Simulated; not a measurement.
What PBE and CCSD(T) cost for Si2H6F

Si2H6F has 9 atoms, and is taken here with a charge of −1 and with spin multiplicity 1. A run at the CCSD(T)/def2-TZVPPD level (238 basis functions) finished in 81 s, on 4 threads of an Arm Neoverse V1. Every run below took under five minutes.

Neighbour distances: Si–Si 2.36 Å, Si–F 1.73 Å, Si–H 1.50 to 1.60 Å. Single points, run with an electronic-structure code. Hardware for each run: 4 threads of an Arm Neoverse V1.

Method     Basis                        Energy (hartree)  Correlation energy (hartree)  HOMO–LUMO gap (eV)  Wall time  Notes
PBE-D4     def2-TZVPPD (238 functions)  −682.15848        –                             –                   2.0 s
revPBE-D4  def2-TZVPPD (238 functions)  −682.42372        –                             –                   1.9 s
B97M-V     def2-TZVPPD (238 functions)  −682.38080        –                             –                   7.5 s
r²SCAN-D4  def2-TZVPPD (238 functions)  −682.46259        –                             –                   3.7 s
HF         STO-3G (29 functions)        −672.50721        –                             –                   0.10 s
B3LYP-D4   def2-TZVPPD (238 functions)  −682.62440        –                             –                   2.7 s
HSE06-D4   def2-TZVPPD (238 functions)  −682.19887        –                             –                   2.6 s
PBE0-D4    def2-TZVPPD (238 functions)  −682.21766        –                             5.52                2.6 s
B2PLYP     def2-TZVPPD (238 functions)  −682.25528        –                             –                   6.0 s      11 frozen orbitals
MP2        def2-QZVPPD (416 functions)  −681.51239        −0.60048                      –                   27 s       11 frozen orbitals
CCSD(T)    def2-TZVPPD (238 functions)  −681.51252        −0.62295                      –                   81 s       11 frozen orbitals

With matching settings and hardware, PBE0-D4/def2-TZVPPD took about 1.3 times as long as PBE-D4/def2-TZVPPD, B2PLYP/def2-TZVPPD about 3.1 times and CCSD(T)/def2-TZVPPD about 41 times. No ratio to PBE-D4/def2-TZVPPD is drawn for MP2/def2-QZVPPD, since the runs differ in settings.

The CCSD(T)/def2-TZVPPD run was launched with:
    dft run in.yaml --threads 4 --pin off --events-out ev --progress --plain --max-ram 9574MiB

Each time is the wall time of a single run on a host shared with other jobs, which makes it rough. The times of the program are those of a development build of December 2026. Unless noted, its times include a search for a lower state from other starts. Results belong to these settings; their convergence is not shown here.
